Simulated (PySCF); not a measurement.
# C4H3F3O2: results and run times by method

C4H3F3O2 (SMILES O=C1COC1(F)C(F)F) has 12 atoms, and is taken here as neutral and with spin multiplicity 1. An NMR calculation at the PBE0/pcSseg-1 level (168 basis functions) took 22 s in PySCF, on 1 thread of an Arm Neoverse V1.

Neighbour distances: C–F 1.34 to 1.36 Å, C–O 1.18 to 1.44 Å, C–C 1.51 to 1.55 Å, C–H 1.09 to 1.10 Å. NMR calculations with field gradients, run with PySCF 2.14.0 (with in-house routines). Settings: pcSseg-1 (168 functions); density fitting. Each run used 1 thread of an Arm Neoverse V1.
- LDA (also a triplet excitation): 25 s; mean C shielding 39.7 ppm, mean H shielding 25.27 ppm, HOMO–LUMO gap 3.50 eV
- PBE0 (continuum solvent, dichloromethane): 22 s; mean C shielding 50.1 ppm, mean H shielding 25.63 ppm, HOMO–LUMO gap 6.35 eV

No ratio is drawn from the two times, since the runs differ in settings.

Times are wall-clock times, each measured once on a shared host, where other jobs can slow it. Results belong to these settings; their convergence is not shown here.
